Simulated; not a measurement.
# The cost of calculations on Cd4Te2Br4

Cd4Te2Br4 has 10 atoms, and is taken here as neutral and with spin multiplicity 1. A run at the PBE0-D4/def2-SVP level (304 basis functions) took 19 s, on 6 threads of an Intel Xeon at 2.7 GHz, building on an earlier run. Every run below took under a minute.

Neighbour distances: Cd–Te 2.66 to 3.05 Å, Cd–Cd 2.66 to 3.44 Å, Te–Br 2.54 Å, Cd–Br 2.47 to 3.04 Å. Single points, computed with an electronic-structure code. Settings: def2-SVP (304 functions); no search from other starts; core potential; started from an earlier run. Each run used 6 threads of an Intel Xeon at 2.7 GHz.

| Method | Energy (hartree) | HOMO–LUMO gap (eV) | Dipole (D) | Wall time | Notes |
| --- | --- | --- | --- | --- | --- |
| PBE-D4 | −11501.17503 | 1.88 | 4.36 | 7.0 s | also forces |
| r²SCAN-D4 | −11503.12541 | 2.16 | – | 12 s |  |
| PBE0-D4 | −11501.53358 | 3.57 | – | 19 s |  |

No ratio to PBE-D4 is drawn for r²SCAN-D4 or PBE0-D4, since the runs differ in settings.

The PBE0-D4 run was launched with `dft run in.yaml --threads 6 --pin off --events-out ev --progress --plain --max-ram 7833MiB`.

Times are wall-clock times, each measured once on a shared host, where other jobs can slow it. The program was a development build of December 2026, and later builds may differ in speed. Results belong to these settings; their convergence is not shown here.
